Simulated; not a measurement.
The cost of calculations on SiH4OBr

SiH4OBr (SMILES [OH2+][SiH2]Br) has 7 atoms, and is taken here with a charge of +1 and with spin multiplicity 1. A run at the CCSD(T)/def2-TZVPP level (177 basis functions) took 62 s, on 2 threads of an Arm Neoverse V1.

Neighbour distances: Si–Br 2.15 Å, Si–O 1.83 Å, Si–H 1.47 Å, O–H 0.97 Å. Single points, computed with an electronic-structure code. Settings: def2-TZVPP (177 functions). Each one ran with 2 threads of an Arm Neoverse V1.

Method     Energy (hartree)  Correlation energy (hartree)  HOMO–LUMO gap (eV)  Wall time  Notes
PBE-D4     −2940.48375       –                             –                   2.2 s
r²SCAN-D4  −2941.02444       –                             –                   4.9 s
B3LYP-D4   −2941.16134       –                             –                   3.1 s
PBE0-D4    −2940.60502       –                             7.32                3.1 s
ωB97M-V    −2940.90874       –                             –                   11 s
CCSD(T)    −2939.08030       −0.68300                      –                   62 s       15 frozen orbitals

At the same numerical settings on the same kind of machine, r²SCAN-D4 took about 2.3 times as long as PBE-D4, ωB97M-V about 4.9 times and CCSD(T) about 29 times.

The CCSD(T) run was launched with:
    dft run in.yaml --threads 2 --pin off --events-out ev --progress --plain --max-ram 4352MiB

Each time is the wall time of a single run on a shared host, where other jobs can slow it. The program was a development build of December 2026, and later builds may differ in speed. Unless noted, its times include a search for a lower state from other starts. The results hold for the settings shown, and need not be converged.
